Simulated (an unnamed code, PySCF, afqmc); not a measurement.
Timings for CSe: PBE, CCSDT(Q) and more

CSe has 2 atoms, and is taken here with a charge of +1 and with spin multiplicity 2. A run at the CCSDT(Q)/cc-pVTZ level (73 basis functions) took 3.1 min in the unnamed code, on 1 thread of an Arm Neoverse N1. Every run below took under ten minutes.

Neighbour distances: C–Se 1.62 Å. Single points, computed with the unnamed code.

Method    Basis                       Energy (hartree)  Correlation energy (hartree)  Wall time  Hardware                   Notes
BLYP      cc-pVTZ (73 functions)      −2439.25835       –                             4.6 s      1 thread, Arm Neoverse N1  unrestricted
PBE       cc-pVTZ (73 functions)      −2438.81206       –                             4.7 s      1 thread, Arm Neoverse N1  unrestricted
r²SCAN    cc-pVTZ (73 functions)      −2439.18339       –                             8.5 s      1 thread, Arm Neoverse N1  unrestricted
HF        cc-pVTZ (73 functions)      −2437.33273       –                             4.5 s      1 thread, Arm Neoverse N1  unrestricted
B3LYP     cc-pVTZ (73 functions)      −2439.24823       –                             3.6 s      1 thread, Arm Neoverse N1  unrestricted
PBE0      cc-pVTZ (73 functions)      −2438.87928       –                             3.8 s      1 thread, Arm Neoverse N1  unrestricted
ωB97M-V   cc-pVTZ (73 functions)      −2439.06586       –                             11 s       1 thread, Arm Neoverse N1  unrestricted
B2PLYP    cc-pVTZ (73 functions)      −2438.77146       –                             4.8 s      1 thread, Arm Neoverse N1  15 frozen orbitals; unrestricted
MP2       def2-mTZVP (55 functions)   −2437.44462       −0.16291                      1.0 s      1 thread, Arm Neoverse N1  15 frozen orbitals; unrestricted; no search from other starts
RPA@PBE   cc-pVTZ (73 functions)      −2437.71363       −0.43900                      8.0 s      1 thread, Arm Neoverse N1  15 frozen orbitals; unrestricted
CCSD(T)   cc-pVTZ (73 functions)      −2437.59896       −0.30359                      22 s       1 thread, Arm Neoverse N1  15 frozen orbitals; restricted open-shell
CCSD(T)   def2-QZVPP (146 functions)  −2437.62041       −0.31915                      82 s       1 thread, Arm Neoverse V1  15 frozen orbitals; restricted open-shell
CCSDT(Q)  cc-pVTZ (73 functions)      −2437.60180       −0.30644                      3.1 min    1 thread, Arm Neoverse N1  15 frozen orbitals; restricted open-shell

No ratio to PBE/cc-pVTZ is drawn for the higher levels, because of different hardware or settings or searches for a lower state. ⟨S²⟩ of the unrestricted determinant reaches 1.73, against 0.75 for a pure spin state. CCSDT(Q)/cc-pVTZ lies 2.84 millihartree below CCSD(T)/cc-pVTZ.

Another geometry was used too. Neighbour distances: C–Se 1.65 Å. Single points, run with PySCF 2.14.0. Settings: STO-6G (23 functions); unrestricted. Each one ran with 1 thread of an AMD EPYC 7R43 (Zen 3).

Method   Energy (hartree)  Correlation energy (hartree)  Notes
PBE      −2426.18994       –
r²SCAN   −2426.72567       –
PBE0     −2426.36840       –
B2PLYP   −2426.26084       –                             10 frozen orbitals
MP2      −2425.14569       −0.04854                      10 frozen orbitals
CISD     −2425.18176       −0.08461                      10 frozen orbitals
CCSD(T)  −2425.19843       −0.10128                      10 frozen orbitals
CCSDT    −2425.19979       −0.10264                      10 frozen orbitals

⟨S²⟩ of the unrestricted determinant reaches 1.87, against 0.75 for a pure spin state. CCSDT lies 1.36 millihartree below CCSD(T). The T1 diagnostic reaches 0.078, so coupled cluster is less dependable here than usual.

Another geometry was used too. Neighbour distances: C–Se 1.29 Å. The geometry need not be a minimum. Single point, run with afqmc (an in-house AFQMC program). Settings: cc-pVDZ (41 functions); unrestricted; 9 correlated electrons; integrals made beforehand. AFQMC/HF (phaseless, with the HF trial state; statistical error 2.03 millihartree) result: energy −2437.23023 hartree.

The CCSDT(Q)/cc-pVTZ run was launched with:
    dft run in.yaml --threads 1 --pin off --events-out ev --progress --plain --max-ram 2393MiB

Times are wall-clock times, each measured once on a shared host, where other jobs can slow it. The times of the unnamed code are those of a development build of December 2026. Unless noted, its times include a search for a lower state from other starts. The results hold for the settings shown, and need not be converged.
